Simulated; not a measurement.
# Timings for C7H5Br: r²SCAN, CCSD(T) and more

C7H5Br (SMILES C#CC1=C(Br)C=CC1) has 13 atoms, and is taken here as neutral and with spin multiplicity 1. A run at the CCSD(T)/def2-SVP level (155 basis functions) needed 91 s, on 2 threads of an Arm Neoverse V2. Every run below took under five minutes.

Neighbour distances: C–Br 1.88 Å, C–C 1.22 to 1.52 Å, C–H 1.07 to 1.11 Å. Single points, computed with an electronic-structure code. Each run used 2 threads of an Arm Neoverse V2.
- MP2 (def2-TZVPP, 335 functions; 16 frozen orbitals): 22 s; energy −2841.76497 hartree, correlation energy −1.36986 hartree
- CCSD(T) (def2-SVP, 155 functions; 16 frozen orbitals): 91 s; energy −2841.00881 hartree, correlation energy −1.22405 hartree

No ratio is drawn from the two times, since the runs differ in settings.

Another geometry was used too. Neighbour distances: C–Br 1.89 Å, C–C 1.20 to 1.50 Å, C–H 1.05 to 1.09 Å. Single point, run with an electronic-structure code. Settings: def2-SVP (155 functions); no search from other starts. r²SCAN-D4 took 3.6 s on 2 threads of an Arm Neoverse V2. Result: energy −2843.13098 hartree, HOMO–LUMO gap 3.28 eV.

The CCSD(T)/def2-SVP run was launched with `dft run input.yaml --threads 2 --pin off --max-ram 5220MiB --events-out events.jsonl --progress --plain --runs-dir runs`.

Times are wall-clock times, each measured once on a shared host, where other jobs can slow it. The times of the program are those of a development build of December 2026. Unless noted, its times include a search for a lower state from other starts. Results belong to these settings; their convergence is not shown here.
